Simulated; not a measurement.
# The cost of calculations on ZnBN2H2F

ZnBN2H2F has 7 atoms, and is taken here as neutral and with spin multiplicity 1. A run at the CCSD(T)/def2-TZVPP level (216 basis functions) finished in 2.0 min, on 4 threads of an Arm Neoverse V1. Every run below took under five minutes.

Neighbour distances include: Zn–N 1.88 Å, Zn–B 2.24 Å, B–F 1.35 Å, B–N 1.44 Å. Single points, computed with an electronic-structure code. Each run used 4 threads of an Arm Neoverse V1.

| Method | Basis | Energy (hartree) | Correlation energy (hartree) | HOMO–LUMO gap (eV) | Dipole (D) | Wall time | Notes |
| --- | --- | --- | --- | --- | --- | --- | --- |
| LDA | def2-TZVPP (216 functions) | −2010.29574 | – | 0.83 | – | 1.4 s |  |
| BLYP-D4 | def2-TZVPP (216 functions) | −2015.02270 | – | 0.74 | – | 2.7 s |  |
| B97M-V | def2-TZVPP (216 functions) | −2014.57064 | – | 1.04 | – | 8.5 s |  |
| r²SCAN-D4 | def2-TZVPP (216 functions) | −2014.84418 | – | 1.23 | 4.82 | 5.5 s | also forces |
| CAM-B3LYP-D4 | def2-TZVPP (216 functions) | −2015.00383 | – | 5.04 | – | 3.4 s |  |
| HSE06-D4 | def2-TZVPP (216 functions) | −2014.45870 | – | 2.04 | – | 3.2 s |  |
| PBE0-D4 | def2-TZVPP (216 functions) | −2014.47113 | – | 2.82 | – | 2.9 s |  |
| PBE-QIDH | def2-TZVPP (216 functions) | −2014.19166 | – | – | – | 6.0 s | 13 frozen orbitals |
| MP2 | def2-QZVPP (388 functions) | −2013.56960 | −1.35562 | – | – | 16 s | 13 frozen orbitals |
| RPA@PBE | def2-TZVPP (216 functions) | −2013.86185 | −1.78945 | – | – | 6.5 s | 13 frozen orbitals |
| CCSD(T) | def2-TZVPP (216 functions) | −2013.42647 | −1.26638 | – | – | 2.0 min | 13 frozen orbitals |

On like hardware and at like settings, PBE-QIDH/def2-TZVPP took about 4.3 times as long as LDA/def2-TZVPP, RPA@PBE/def2-TZVPP about 4.7 times and CCSD(T)/def2-TZVPP about 86 times. No ratio to LDA/def2-TZVPP is drawn for r²SCAN-D4/def2-TZVPP or MP2/def2-QZVPP, since the runs differ in settings.

The CCSD(T)/def2-TZVPP run was launched with `dft run in.yaml --threads 4 --pin off --events-out ev --progress --plain --max-ram 10444MiB`.

Times are wall-clock times, each measured once on a host shared with other jobs, which makes it rough. The program was a development build of December 2026, and later builds may differ in speed. Unless noted, its times include a search for a lower state from other starts. Results belong to these settings; their convergence is not shown here.
